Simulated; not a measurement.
How long does CCSD(T) take for C4H7FO?

C4H7FO (SMILES CC1CC(F)O1) has 13 atoms, and is taken here as neutral and with spin multiplicity 1. A run at the CCSD(T)/def2-SVP level (119 basis functions) took 47 s, on 2 threads of an AMD EPYC (Zen 3). Every run below took under a minute.

Neighbour distances: C–F 1.38 Å, C–O 1.41 to 1.46 Å, C–C 1.51 to 1.54 Å, C–H 1.11 Å. Single points, run with an electronic-structure code. Each one ran with 2 threads of an AMD EPYC (Zen 3).

Method   Basis                       Energy (hartree)  Correlation energy (hartree)  Wall time  Notes
MP2      def2-TZVPP (284 functions)  −331.10889        −1.15773                      23 s       6 frozen orbitals
CCSD(T)  def2-SVP (119 functions)    −330.56138        −0.99831                      47 s       6 frozen orbitals

No ratio is drawn from the two times, since the runs differ in settings.

Another geometry was used too. Neighbour distances: C–F 1.37 Å, C–O 1.39 to 1.45 Å, C–C 1.52 to 1.54 Å, C–H 1.09 to 1.10 Å. Single point, run with an electronic-structure code. Settings: def2-SVP (119 functions); no search from other starts. r²SCAN-D4 took 4.8 s on 2 threads of an AMD EPYC (Zen 3). Result: energy −331.25145 hartree, HOMO–LUMO gap 8.46 eV.

The CCSD(T)/def2-SVP run was launched with:
    dft run input.yaml --threads 2 --pin off --max-ram 5220MiB --events-out events.jsonl --progress --plain --runs-dir runs

Each time is the wall time of a single run on a host shared with other jobs, which makes it rough. The program was a development build of December 2026, and later builds may differ in speed. Unless noted, its times include a search for a lower state from other starts. The results hold for the settings shown, and need not be converged.
